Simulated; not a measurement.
# How long does CCSD(T) take for Ag2Se?

Ag2Se has 3 atoms, and is taken here with a charge of −1 and with spin multiplicity 4, which need not be its ground state. A run at the CCSD(T)/def2-SVPD level (109 basis functions) finished in 23 s, on 4 threads of an Arm Neoverse V2, building on an earlier run.

Neighbour distances: Ag–Ag 2.93 Å, Ag–Se 2.58 Å. Single points, computed with an electronic-structure code. Settings: unrestricted; no search from other starts. Hardware for each run: 4 threads of an Arm Neoverse V2.

| Method | Basis | Energy (hartree) | Correlation energy (hartree) | Wall time | Notes |
| --- | --- | --- | --- | --- | --- |
| PBE-D4 | def2-TZVPD (137 functions) | −2695.26827 | – | 2.5 s | core potential; started from an earlier run |
| r²SCAN-D4 | def2-TZVPD (137 functions) | −2695.68799 | – | 6.5 s | core potential; started from an earlier run |
| HF | STO-3G (72 functions) | −12666.71308 | – | 6.5 s |  |
| B3LYP-D4 | def2-TZVPD (137 functions) | −2695.74204 | – | 3.6 s | core potential; started from an earlier run |
| HSE06-D4 | def2-TZVPD (137 functions) | −2695.30039 | – | 3.9 s | core potential; started from an earlier run |
| PBE0-D4 | def2-TZVPD (137 functions) | −2695.29894 | – | 5.5 s | core potential; started from an earlier run |
| PBE-QIDH | def2-TZVPD (137 functions) | −2694.71903 | – | 7.5 s | 9 frozen orbitals; core potential; started from an earlier run |
| MP2 | def2-TZVPD (137 functions) | −2693.34174 | −1.20789 | 2.3 s | 9 frozen orbitals; core potential; started from an earlier run |
| RPA@PBE | def2-TZVPD (137 functions) | −2693.70228 | −1.65863 | 4.0 s | 9 frozen orbitals; core potential; started from an earlier run |
| CCSD(T) | def2-SVPD (109 functions) | −2692.69857 | −0.92541 | 23 s | 9 frozen orbitals; core potential; started from an earlier run |

No ratio to PBE-D4/def2-TZVPD is drawn for the higher levels, because of different settings or a start from an earlier run. The highest filled level lies above zero in at least one run, where the extra charge is then held only by the finite basis. ⟨S²⟩ of the unrestricted determinant reaches 4.11, against 3.75 for a pure spin state.

The CCSD(T)/def2-SVPD run was launched with `dft run in.yaml --threads 4 --pin off --events-out ev --progress --plain --max-ram 3916MiB`.

Times are wall-clock times, each measured once on a host shared with other jobs, which makes it rough. The program was a development build of December 2026, and later builds may differ in speed. The results hold for the settings shown, and need not be converged.
